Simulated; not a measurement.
How long does r²SCAN take for AlSi2H5O?

AlSi2H5O (SMILES [AlH2][O+]=[Si][SiH3]) has 9 atoms, and is taken here with a charge of +1 and with spin multiplicity 2. A run at the r²SCAN-D4/def2-SVP level (93 basis functions) needed 2.8 s, on 2 threads of an Intel Xeon at 2.7 GHz. Every run below took under ten seconds.

Neighbour distances include: Si–Si 2.46 Å, Si–O 1.58 Å, Al–O 1.73 Å, Si–H 1.46 Å. Single points, run with an electronic-structure code. Settings: unrestricted. Each run used 2 threads of an Intel Xeon at 2.7 GHz.

Method     Basis                    Energy (hartree)  Wall time  Notes
r²SCAN-D4  def2-SVP (93 functions)  −898.94897        2.8 s      no search from other starts
HF         STO-3G (37 functions)    −886.86214        0.40 s

No ratio is drawn from the two times, since the runs differ in settings.

The r²SCAN-D4/def2-SVP run was launched with:
    dft run input.yaml --threads 2 --pin off --max-ram 4350MiB --events-out events.jsonl --progress --plain --runs-dir runs

Times are wall-clock times, each measured once on a host shared with other jobs, which makes it rough. The times of the program are those of a development build of December 2026. Unless noted, its times include a search for a lower state from other starts. Results belong to these settings; their convergence is not shown here.
